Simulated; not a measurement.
The cost of calculations on LiLu2Ru

The system is a crystal of composition LiLu2Ru. A relaxation of cell and atoms at the r²SCAN level (4 atoms, 12×12×12 k mesh) needed 2.6 min, on 1 thread of an Arm Neoverse V2. Every run below took under five minutes.

Starting cell: 4 atoms, space group Fm-3m, edges of 4.775 Å, angles of 60°, 19.25 Å³ per atom. Relaxations of cell and atoms, run with an electronic-structure code. Settings: a 12×12×12 k mesh; no spin polarisation. Hardware for each run: 1 thread of an Arm Neoverse V2.

Method  Basis        Relaxed volume (Å³/atom)  Gap (eV)  Wall time
PBE     PAW, 420 eV  19.67                     none      71 s
r²SCAN  PAW, 500 eV  19.32                     none      2.6 min

No ratio is drawn from the two times, since the runs differ in settings.

The r²SCAN run was launched with:
    dft run input.yaml --threads 1 --pin off --max-ram 2560MiB --backend cpu --events-out ev --progress --plain --runs-dir out

Each time is the wall time of a single run on a shared host, where other jobs can slow it. The program was a development build of December 2026, and later builds may differ in speed. Results belong to these settings; their convergence is not shown here.
